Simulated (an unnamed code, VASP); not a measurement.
ZrCo2Ga at 2 levels of theory: results, times and hardware

The system is a crystal of composition ZrCo2Ga. A relaxation of cell and atoms at the r²SCAN level (4 atoms, 14×14×14 k mesh) finished in 4.7 min in the unnamed code, on 1 thread of an Arm Neoverse V2.

Starting cell: 4 atoms, space group Fm-3m, edges of 4.288 Å, angles of 60°, 13.93 Å³ per atom. Relaxation of cell and atoms, computed with the unnamed code. Further output: populations. Settings: plane waves to 500 eV with PAW; a 14×14×14 k mesh; spin-polarised. r²SCAN took 4.7 min on 1 thread of an Arm Neoverse V2. Result: relaxed volume 13.69 Å³/atom, no gap, net moment 1.02 μB.

The cell is the same as at the start above. Single point with populations and fields on a grid, run with VASP 6.6.1. Settings: plane waves to 600 eV with PAW (Co, Ga_d, Zr_sv); a 6×6×6 k mesh; spin-polarised; PBE with 1 MPI rank on an Intel Xeon Platinum 8559C (Emerald Rapids). Result: no gap, pressure −0.1 GPa, net moment 1.02 μB.

The r²SCAN run was launched with:
    dft run input.yaml --threads 1 --pin off --max-ram 2560MiB --backend cpu --events-out ev --progress --plain --runs-dir out

Times are wall-clock times, each measured once on a host shared with other jobs, which makes it rough. The times of the unnamed code are those of a development build of December 2026. With spin, its times can include a search for a lower state. Some runs may not have reached the lowest state. Results belong to these settings; their convergence is not shown here.
